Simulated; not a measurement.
# What PBEsol and HSE06 cost for CuGa32As32

The system is a supercell of composition CuGa32As32. A run at the HSE06 level (65 atoms, 1×1×1 shifted k mesh) finished in 89 s, on one NVIDIA GB200 GPU and 8 threads of an Arm Neoverse V2. Every run below took under five minutes.

Cell: 65 atoms, edges of 11.320 Å, angles of 90°, 22.32 Å³ per atom. Single point with forces, populations and analysis of states, run with an electronic-structure code. Settings: plane waves to 420 eV with PAW; a 1×1×1 shifted k mesh; spin-polarised; symmetry off. HSE06 took 89 s on one NVIDIA GB200 GPU and 8 threads of an Arm Neoverse V2. Result: largest force 0.082 eV/Å.

At one k point in this cell, the results of HSE06 may be off.

Starting cell: 65 atoms, edges of 11.320 Å, angles of 90°, 22.32 Å³ per atom. Its atoms' positions may differ from those above. Relaxation of the atoms, computed with an electronic-structure code. Further output: populations. Settings: plane waves to 420 eV with PAW; a 1×1×1 shifted k mesh; spin-polarised; symmetry off. PBEsol took 27 s on one NVIDIA GB200 GPU and 8 threads of an Arm Neoverse V2. Result: gap 0.05 eV, net moment 0.83 μB.

The HSE06 run was launched with `dft run in.yaml --threads 8 --pin off --max-ram 118750MiB --runs-dir r --events-out ev --progress --plain --backend cuda --devices 0, --max-vram 170GiB`.

Each time is the wall time of a single run on a host shared with other jobs, which makes it rough. Other jobs may have used the GPU too. The times of the program are those of a development build of December 2026. With spin, its times can include a search for a lower state. Gaps lie between the cell's highest filled and lowest empty level on the k mesh. Results belong to these settings; their convergence is not shown here.
